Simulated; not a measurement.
# C5H4Cl3F: results and run times by method

C5H4Cl3F (SMILES C=C(F)C=CC(Cl)(Cl)Cl) has 13 atoms, and is taken here as neutral and with spin multiplicity 1. A run at the CCSD(T)/def2-SVP level (158 basis functions) finished in 43 s, on 4 threads of an Arm Neoverse V2. Every run below took under a minute.

Neighbour distances: C–Cl 1.79 to 1.81 Å, C–F 1.34 Å, C–C 1.34 to 1.49 Å, C–H 1.09 Å. Single points, computed with an electronic-structure code. Hardware for each run: 4 threads of an Arm Neoverse V2.
- MP2 (def2-TZVPP, 368 functions; 21 frozen orbitals): 12 s; energy −1671.30712 hartree, correlation energy −1.61758 hartree
- CCSD(T) (def2-SVP, 158 functions; 21 frozen orbitals): 43 s; energy −1670.23472 hartree, correlation energy −1.36163 hartree

No cost ratio is given, since the runs differ in settings.

Another geometry was used too. Neighbour distances: C–Cl 1.77 to 1.79 Å, C–F 1.35 Å, C–C 1.33 to 1.48 Å, C–H 1.07 to 1.08 Å. Single point, computed with an electronic-structure code. Settings: def2-SVP (158 functions); no search from other starts. r²SCAN-D4 took 2.2 s on 4 threads of an Arm Neoverse V2. Result: energy −1672.43736 hartree.

The CCSD(T)/def2-SVP run was launched with `dft run input.yaml --threads 4 --pin off --max-ram 7830MiB --events-out events.jsonl --progress --plain --runs-dir runs`.

Each time is the wall time of a single run on a host shared with other jobs, which makes it rough. The times of the program are those of a development build of December 2026. Unless noted, its times include a search for a lower state from other starts. The results hold for the settings shown, and need not be converged.
